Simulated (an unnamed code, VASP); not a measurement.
# AlSi16O32: results and run times by method

The system is a supercell of composition AlSi16O32 with a charge of +3 per cell. A run at the HSE06 level (49 atoms, 1×1×1 k mesh) took 22 s in the unnamed code, on 8 threads of an Arm Neoverse V2, building on an earlier run.

Cell: 49 atoms, edges of 10.098 Å, angles of 119.6°, 119.6° and 90.7°, 14.95 Å³ per atom. Single points with forces, computed with the unnamed code. Settings: a 1×1×1 k mesh; no spin polarisation.

| Method | Basis | Gap (eV) | Largest force (eV/Å) | Wall time | Hardware | Notes |
| --- | --- | --- | --- | --- | --- | --- |
| PBE | PAW (an earlier set), 420 eV | 4.06 | 0.028 | 1.5 s | 8 threads, Arm Neoverse V2 | started from an earlier run |
| r²SCAN | PAW (an earlier set), 500 eV | 4.78 | 0.368 | 5.6 s | 8 threads, Arm Neoverse V2 |  |
| HSE06 | PAW (an earlier set), 420 eV | 5.89 | 0.444 | 22 s | 8 threads, Arm Neoverse V2 | started from an earlier run; also populations and analysis of states |
| HSE06 | PAW (an earlier set), 420 eV | 5.89 | 0.444 | 7.6 s | 1 × NVIDIA H100 + 2 threads, AMD EPYC 7R13 (Zen 3) | started from an earlier run; also populations and analysis of states |

No ratio to PBE is drawn for r²SCAN, HSE06 (CPU) or HSE06 (GPU), since the runs differ in hardware or settings. The gap is 1.83 eV wider with HSE06 (CPU) than with PBE.

The cell is the same as above. Single points with forces and stress, run with VASP 6.6.1. Settings: a 1×1×1 k mesh; no spin polarisation.

| Method | Basis | Largest force (eV/Å) | Hardware | Notes |
| --- | --- | --- | --- | --- |
| PBE | PAW (Al, O, Si), 520 eV | 0.053 | 1 MPI rank, AMD EPYC (Zen 5) |  |
| r²SCAN | PAW (Al, O, Si), 580 eV | 0.359 | 1 MPI rank, AMD EPYC (Zen 5) |  |
| HSE06 | PAW (Al, O, Si), 520 eV | 0.452 | 1 × NVIDIA H100 + 1 MPI rank, AMD EPYC 7R13 (Zen 3) | PRECFOCK = Fast |

The HSE06 (unnamed code, CPU) run was launched with `dft run input.yaml --threads 8 --pin off --max-ram 19783MiB --backend cpu --events-out ev --progress --plain --runs-dir out`.

Times are wall-clock times, each measured once on a shared host, where other jobs can slow it. Other jobs may have used the GPU too. The times of the unnamed code are those of a development build of December 2026. Gaps lie between the cell's highest filled and lowest empty level on the k mesh. The 1×1×1 mesh is coarse, and a denser one would cost more. The results hold for the settings shown, and need not be converged.
